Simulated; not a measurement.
# The cost of calculations on Ga2PH

Ga2PH has 4 atoms, and is taken here as neutral and with spin multiplicity 3, which need not be its ground state. A run at the CCSDT(Q)/cc-pVDZ level (77 basis functions) took 6.4 min, on 1 thread of an Arm Neoverse V2.

Neighbour distances: Ga–P 2.39 Å, P–H 1.43 Å. Single points, run with an electronic-structure code. Settings: cc-pVDZ (77 functions). Each one ran with 1 thread of an Arm Neoverse V2.

| Method | Energy (hartree) | Correlation energy (hartree) | Wall time | Notes |
| --- | --- | --- | --- | --- |
| LDA | −4184.21507 | – | 17 s | unrestricted |
| PBE | −4190.80183 | – | 37 s | unrestricted |
| r²SCAN | −4191.47953 | – | 1.8 min | unrestricted |
| HF | −4187.71209 | – | 22 s | unrestricted |
| B3LYP | −4191.65582 | – | 76 s | unrestricted |
| PBE0 | −4190.90114 | – | 67 s | unrestricted |
| ωB97M-V | −4191.30450 | – | 96 s | unrestricted |
| B2PLYP | −4190.56670 | – | 23 s | 33 frozen orbitals; unrestricted |
| MP2 | −4187.90248 | −0.19568 | 47 s | 33 frozen orbitals; restricted open-shell; density fitting |
| RPA@PBE | −4188.04460 | −0.41652 | 44 s | 33 frozen orbitals; unrestricted |
| CCSD(T) | −4187.95017 | −0.24320 | 2.0 min | 33 frozen orbitals; restricted open-shell |
| CCSDT(Q) | −4187.95320 | −0.24111 | 6.4 min | 33 frozen orbitals; unrestricted |

No ratio to PBE is drawn for the higher levels, because of different settings or searches for a lower state.

The CCSDT(Q) run was launched with `dft run in.yaml --threads 1 --pin off --events-out ev --progress --plain --max-ram 2393MiB`.

Each time is the wall time of a single run on a host shared with other jobs, which makes it rough. The program was a development build of December 2026, and later builds may differ in speed. Unless noted, its times include a search for a lower state from other starts. The results hold for the settings shown, and need not be converged.
